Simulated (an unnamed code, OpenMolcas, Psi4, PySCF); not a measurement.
# The cost of calculations on BH2Br

BH2Br (SMILES [BH2-]Br) has 4 atoms, and is taken here with a charge of −1 and with spin multiplicity 2.

Neighbour distances: B–Br 2.08 Å, B–H 1.21 Å. Single points, computed with the unnamed code. Settings: STO-3G (25 functions); unrestricted. Hardware for each run: 1 thread of an Arm Neoverse V1.

| Method | Energy (hartree) | Correlation energy (hartree) | Wall time | Notes |
| --- | --- | --- | --- | --- |
| BLYP | −2571.45533 | – | 1.7 s |  |
| PBE | −2571.11623 | – | 1.7 s |  |
| r²SCAN | −2571.68576 | – | 5.1 s |  |
| HF | −2570.05838 | – | 0.18 s |  |
| B3LYP | −2571.60462 | – | 1.8 s |  |
| HSE06 | −2571.35287 | – | 2.1 s |  |
| ωB97M-V | −2571.68746 | – | 20 s |  |
| B2PLYP | −2571.22260 | – | 2.0 s | 10 frozen orbitals |
| MP2 | −2570.09073 | −0.03236 | 0.18 s | 10 frozen orbitals |
| RPA@PBE | −2570.13519 | −0.08334 | 2.0 s | 10 frozen orbitals |
| CCSD(T) | −2570.10569 | −0.04731 | 0.36 s | 10 frozen orbitals |
| CCSDT | −2570.10582 | −0.04744 | 1.1 s | 10 frozen orbitals |
| CCSDT(Q) | −2570.10580 | −0.04742 | 1.9 s | 10 frozen orbitals |
| full CI | −2570.10578 | – | 2.7 s | 10 frozen orbitals |

No ratio to PBE is drawn for the higher levels, because of different settings or searches for a lower state. CCSDT(Q) lies 0.11 millihartree below CCSD(T).

The geometry is the same as above. Single points, run with PySCF 2.14.0. Settings: STO-3G (25 functions); unrestricted. Each one ran with 1 thread of an Arm Neoverse V2.

| Method | Energy (hartree) | Correlation energy (hartree) | Notes |
| --- | --- | --- | --- |
| PBE | −2571.11623 | – |  |
| r²SCAN | −2571.68569 | – |  |
| B3LYP | −2571.60462 | – |  |
| B2PLYP | −2571.22260 | – | 10 frozen orbitals |
| MP2 | −2570.09073 | −0.03236 | 10 frozen orbitals |
| CISD | −2570.10448 | −0.04610 | 10 frozen orbitals |
| CCSD(T) | −2570.10569 | −0.04731 | 10 frozen orbitals |
| CCSDT | −2570.10582 | −0.04744 | 10 frozen orbitals |

The highest filled level lies above zero in at least one run, where the extra charge is then held only by the finite basis. CCSDT lies 0.13 millihartree below CCSD(T).

The geometry is the same as above. Single points, run with OpenMolcas 26.06. Each run used 1 thread of an Arm Neoverse V2.

| Method | Basis | Energy (hartree) | Notes |
| --- | --- | --- | --- |
| BLYP | def2-SVP (56 functions) | −2599.87415 | unrestricted; also forces |
| HF | def2-SVP (56 functions) | −2597.92654 | unrestricted; also forces |
| PBE0 | def2-SVP (56 functions) | −2599.54498 | unrestricted; also forces |
| CCSD | 6-31G* (50 functions) | −2598.28460 | 10 frozen orbitals; restricted open-shell |

The highest filled level lies above zero in at least one run, where the extra charge is then held only by the finite basis.

The geometry is the same as above. Single points, computed with Psi4 1.11. Settings: unrestricted.

| Method | Basis | Energy (hartree) | Correlation energy (hartree) | Hardware | Notes |
| --- | --- | --- | --- | --- | --- |
| BP86 | def2-TZVP (91 functions) | −2600.50453 | – | 1 thread, Intel Xeon Platinum 8375C (Ice Lake) | also forces |
| B3LYP | 6-31G* (54 functions) | −2599.94225 | – | 1 thread, Intel Xeon Platinum 8223CL (Skylake/Cascade Lake) | Cartesian functions; also forces |
| MP2 | pcseg-1 (51 functions) | −2643.41054 | −0.20970 | 1 thread, Intel Xeon Platinum 8223CL (Skylake/Cascade Lake) | -1 frozen orbital; ZORA; density fitting; density fitting for correlation; also forces |
| MP3 | aug-pcseg-1 (77 functions) | −2622.98913 | −0.24317 | 1 thread, Intel Xeon Platinum 8223CL (Skylake/Cascade Lake) | 10 frozen orbitals; sfX2C |

No ratio to BP86/def2-TZVP is drawn for B3LYP/6-31G*, MP2/pcseg-1 or MP3/aug-pcseg-1, since the runs differ in hardware and settings. The highest filled level lies above zero in at least one run, where the extra charge is then held only by the finite basis.

The CCSD/6-31G* run was launched with `pymolcas calc.input > calc.log`.

Times are wall-clock times, each measured once on a host shared with other jobs, which makes it rough. The unnamed code was a development build of December 2026, and later builds may differ in speed. Unless noted, its times include a search for a lower state from other starts. The results hold for the settings shown, and need not be converged.
